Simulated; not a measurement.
# SnH5OCl: results and run times by method

SnH5OCl has 8 atoms, and is taken here as neutral and with spin multiplicity 1. A run at the CCSD(T)/def2-TZVPP level (193 basis functions) finished in 1.8 min, on 4 threads of an AMD EPYC. Every run below took under five minutes.

Neighbour distances: Sn–Cl 2.36 Å, Sn–H 1.69 to 1.71 Å, O–H 0.96 Å. No bond of normal length joins SnH3Cl and H2O, which come within 2.53 Å. The geometry need not be a minimum. Single points, run with an electronic-structure code. Settings: core potential. Each one ran with 4 threads of an AMD EPYC.

| Method | Basis | Energy (hartree) | Correlation energy (hartree) | HOMO–LUMO gap (eV) | Wall time | Notes |
| --- | --- | --- | --- | --- | --- | --- |
| BLYP-D4 | def2-TZVPP (193 functions) | −752.73497 | – | – | 3.2 s |  |
| PBE-D4 | def2-TZVPP (193 functions) | −752.52783 | – | – | 3.1 s |  |
| B97M-V | def2-TZVPP (193 functions) | −752.67100 | – | – | 9.6 s |  |
| r²SCAN-D4 | def2-TZVPP (193 functions) | −752.81776 | – | – | 6.0 s |  |
| B3LYP-D4 | def2-TZVPP (193 functions) | −752.91057 | – | – | 4.7 s |  |
| PBE0-D4 | def2-TZVPP (193 functions) | −752.57960 | – | 7.79 | 4.8 s |  |
| ωB97M-V | def2-TZVPP (193 functions) | −752.69646 | – | – | 10 s |  |
| PBE-QIDH | def2-TZVPP (193 functions) | −752.28924 | – | – | 7.5 s | 10 frozen orbitals |
| MP2 | def2-QZVPP (359 functions) | −751.76527 | −1.04469 | – | 21 s | 10 frozen orbitals |
| RPA@PBE | def2-TZVPP (193 functions) | −751.89002 | −1.23446 | – | 7.0 s | 10 frozen orbitals |
| CCSD(T) | def2-TZVPP (193 functions) | −751.54857 | −0.84688 | – | 1.8 min | 10 frozen orbitals |

With matching settings and hardware, PBE-QIDH/def2-TZVPP took about 2.4 times as long as PBE-D4/def2-TZVPP, RPA@PBE/def2-TZVPP about 2.2 times and CCSD(T)/def2-TZVPP about 34 times. No ratio to PBE-D4/def2-TZVPP is drawn for MP2/def2-QZVPP, since the runs differ in settings.

The CCSD(T)/def2-TZVPP run was launched with `dft run in.yaml --threads 4 --pin off --events-out ev --progress --plain --max-ram 9574MiB`.

Times are wall-clock times, each measured once on a shared host, where other jobs can slow it. The times of the program are those of a development build of December 2026. Unless noted, its times include a search for a lower state from other starts. Results belong to these settings; their convergence is not shown here.
